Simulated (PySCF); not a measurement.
# The cost of calculations on C6H9ClO

C6H9ClO (SMILES C=C1CC(Cl)C1OC) has 17 atoms, and is taken here as neutral and with spin multiplicity 1. An NMR calculation at the PBE0/pcSseg-1 level (188 basis functions) needed 50 s in PySCF, on 1 thread of an Intel Xeon Platinum 8175M (Skylake). Every run below took under a minute.

Neighbour distances: C–Cl 1.77 Å, C–O 1.39 to 1.41 Å, C–C 1.31 to 1.56 Å, C–H 1.08 to 1.10 Å. NMR calculations, run with PySCF 2.14.0 (with in-house routines). Settings: density fitting. Each run used 1 thread of an Intel Xeon Platinum 8175M (Skylake).

| Method | Basis | Mean C shielding (ppm) | Mean H shielding (ppm) | HOMO–LUMO gap (eV) | Wall time | Notes |
| --- | --- | --- | --- | --- | --- | --- |
| LDA | MINI (53 functions) | 144.1 | 26.42 | 3.78 | 9.1 s | continuum solvent, chloroform |
| PBE0 | pcSseg-1 (188 functions) | 100.6 | 27.67 | 7.04 | 50 s | also field gradients |
| mPW1PW91 | def2-SVP (161 functions) | 114.7 | 28.03 | 7.10 | 41 s | also field gradients |

No ratio to LDA/MINI is drawn for PBE0/pcSseg-1 or mPW1PW91/def2-SVP, since the runs differ in settings.

Each time is the wall time of a single run on a host shared with other jobs, which makes it rough. The results hold for the settings shown, and need not be converged.
